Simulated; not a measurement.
# Timings for Ca5O5: PBE, RPA@PBE and more

Ca5O5 has 10 atoms, and is taken here with a charge of −1 and with spin multiplicity 2. A run at the RPA@PBE/def2-SVPD level (250 basis functions) took 32 s, on 4 threads of an Arm Neoverse V2, building on an earlier run. Every run below took under five minutes.

Neighbour distances: Ca–Ca 3.62 to 3.79 Å, Ca–O 2.02 to 2.25 Å. Single points, computed with an electronic-structure code. Settings: unrestricted; no search from other starts. Each run used 4 threads of an Arm Neoverse V2.

| Method | Basis | Energy (hartree) | Correlation energy (hartree) | Wall time | Notes |
| --- | --- | --- | --- | --- | --- |
| PBE-D4 | def2-SVPD (250 functions) | −3762.42477 | – | 17 s | started from an earlier run |
| r²SCAN-D4 | def2-TZVPD (380 functions) | −3764.37613 | – | 53 s | started from an earlier run |
| HF | STO-3G (90 functions) | −3718.77066 | – | 9.5 s |  |
| PBE0-D4 | def2-SVPD (250 functions) | −3762.59366 | – | 26 s | started from an earlier run |
| B2PLYP | def2-TZVPD (380 functions) | −3763.74499 | – | 76 s | 30 frozen orbitals; started from an earlier run |
| MP2 | def2-SVPD (250 functions) | −3759.59886 | −1.79865 | 24 s | 30 frozen orbitals; started from an earlier run |
| RPA@PBE | def2-SVPD (250 functions) | −3760.27521 | −2.64230 | 32 s | 30 frozen orbitals; started from an earlier run |

No ratio to PBE-D4/def2-SVPD is drawn for the higher levels, because of different settings or a start from an earlier run. The highest filled level lies above zero in at least one run, where the extra charge is then held only by the finite basis. ⟨S²⟩ of the unrestricted determinant reaches 4.45, against 0.75 for a pure spin state.

The RPA@PBE/def2-SVPD run was launched with `dft run in.yaml --threads 4 --pin off --events-out ev --progress --plain --max-ram 6963MiB`.

Times are wall-clock times, each measured once on a host shared with other jobs, which makes it rough. The times of the program are those of a development build of December 2026. The results hold for the settings shown, and need not be converged.
